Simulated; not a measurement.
# C5H9N2 at 3 levels of theory: results, times and hardware

C5H9N2 has 16 atoms, and is taken here as neutral and with spin multiplicity 2. A run at the PBE0-DH/def2-TZVPD level (340 basis functions) needed 60 s, on 4 threads of an Intel Xeon Platinum 8259CL (Cascade Lake). Every run below took under five minutes.

Neighbour distances: C–N 1.33 to 1.46 Å, C–C 1.36 Å, C–H 1.08 to 1.09 Å. Single points, run with an electronic-structure code. Settings: unrestricted. Each run used 4 threads of an Intel Xeon Platinum 8259CL (Cascade Lake).

| Method | Basis | Energy (hartree) | Dipole (D) | Wall time | Notes |
| --- | --- | --- | --- | --- | --- |
| HSE06-D4 | def2-SVP (143 functions) | −304.75475 | – | 14 s |  |
| PBE0-D3(BJ) | def2-mTZVPP (188 functions) | −305.08440 | 0.03 | 5.5 s | no search from other starts; also forces |
| PBE0-DH | def2-TZVPD (340 functions) | −305.09924 | – | 60 s | 7 frozen orbitals; density fitting |

No ratio to HSE06-D4/def2-SVP is drawn for PBE0-DH/def2-TZVPD, since the runs differ in settings.

The PBE0-DH/def2-TZVPD run was launched with `dft run in.yaml --threads 4 --pin off --events-out ev --progress --plain --max-ram 11315MiB`.

Times are wall-clock times, each measured once on a host shared with other jobs, which makes it rough. The times of the program are those of a development build of December 2026. Unless noted, its times include a search for a lower state from other starts. Results belong to these settings; their convergence is not shown here.
